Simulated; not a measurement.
# What PBE and CCSD(T) cost for C3H6LiO

C3H6LiO has 11 atoms, and is taken here with a charge of +1 and with spin multiplicity 1. A run at the CCSD(T)/def2-TZVPPD level (275 basis functions) took 3.5 min, on 4 threads of an Arm Neoverse V1. Every run below took under five minutes.

Neighbour distances include: C–O 1.19 Å, C–C 1.49 to 1.55 Å, Li–C 2.19 Å, C–H 1.09 to 1.10 Å. Single points, run with an electronic-structure code. Hardware for each run: 4 threads of an Arm Neoverse V1.

| Method | Basis | Energy (hartree) | Correlation energy (hartree) | HOMO–LUMO gap (eV) | Wall time | Notes |
| --- | --- | --- | --- | --- | --- | --- |
| BLYP-D4 | def2-TZVPPD (275 functions) | −200.46877 | – | – | 3.2 s |  |
| PBE-D4 | def2-TZVPPD (275 functions) | −200.26932 | – | – | 2.9 s |  |
| B97M-V | def2-TZVPPD (275 functions) | −200.53717 | – | – | 12 s |  |
| r²SCAN-D4 | def2-TZVPPD (275 functions) | −200.41774 | – | – | 5.5 s |  |
| HF | STO-3G (31 functions) | −196.68944 | – | – | 0.15 s |  |
| HSE06-D4 | def2-TZVPPD (275 functions) | −200.27600 | – | – | 3.5 s |  |
| PBE0-D4 | def2-TZVPPD (275 functions) | −200.28781 | – | 5.71 | 3.7 s |  |
| ωB97M-V | def2-TZVPPD (275 functions) | −200.43545 | – | – | 12 s |  |
| B2PLYP | def2-TZVPPD (275 functions) | −200.36555 | – | – | 8.5 s | 4 frozen orbitals |
| MP2 | def2-QZVPPD (488 functions) | −200.11940 | −0.82294 | – | 31 s | 4 frozen orbitals |
| CCSD(T) | def2-TZVPPD (275 functions) | −200.12877 | −0.84111 | – | 3.5 min | 4 frozen orbitals |

On like hardware and at like settings, ωB97M-V/def2-TZVPPD took about 4.1 times as long as PBE-D4/def2-TZVPPD, B2PLYP/def2-TZVPPD about 2.9 times and CCSD(T)/def2-TZVPPD about 73 times. No ratio to PBE-D4/def2-TZVPPD is drawn for MP2/def2-QZVPPD, since the runs differ in settings.

The CCSD(T)/def2-TZVPPD run was launched with `dft run in.yaml --threads 4 --pin off --events-out ev --progress --plain --max-ram 9574MiB`.

Each time is the wall time of a single run on a host shared with other jobs, which makes it rough. The program was a development build of December 2026, and later builds may differ in speed. Unless noted, its times include a search for a lower state from other starts. The results hold for the settings shown, and need not be converged.
